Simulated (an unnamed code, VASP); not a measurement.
YScI6: PBEsol and r²SCAN

The system is a crystal of composition YScI6. A relaxation of cell and atoms at the r²SCAN+rVV10 level (8 atoms, 4×4×4 k mesh) took 4.2 min in the unnamed code, on 4 threads of an Intel Xeon at 2.5 GHz (Skylake/Cascade Lake).

Starting cell: 8 atoms, space group Fm-3m, edges of 8.216 Å, angles of 60°, 49.03 Å³ per atom. Relaxation of cell and atoms, computed with the unnamed code. Settings: plane waves to 500 eV with PAW; a 4×4×4 k mesh; no spin polarisation. r²SCAN+rVV10 took 4.2 min on 4 threads of an Intel Xeon at 2.5 GHz (Skylake/Cascade Lake). Result: relaxed volume 50.18 Å³/atom, gap 1.79 eV.

The cell is the same as at the start above. Single point with forces, stress and fields on a grid, computed with VASP 6.6.1. Settings: plane waves to 500 eV with PAW (I, Sc_sv, Y_sv); a 4×4×4 k mesh; no spin polarisation; PBEsol. Result: gap 1.45 eV, pressure 0.0 GPa, largest force 0.010 eV/Å.

The r²SCAN+rVV10 run was launched with:
    dft run input.yaml --threads 4 --pin off --max-ram 4608MiB --backend cpu --events-out ev --progress --plain --runs-dir out

Each time is the wall time of a single run on a shared host, where other jobs can slow it. The times of the unnamed code are those of a development build of December 2026. Gaps are read on the k mesh, which can miss the band edges. Results belong to these settings; their convergence is not shown here.
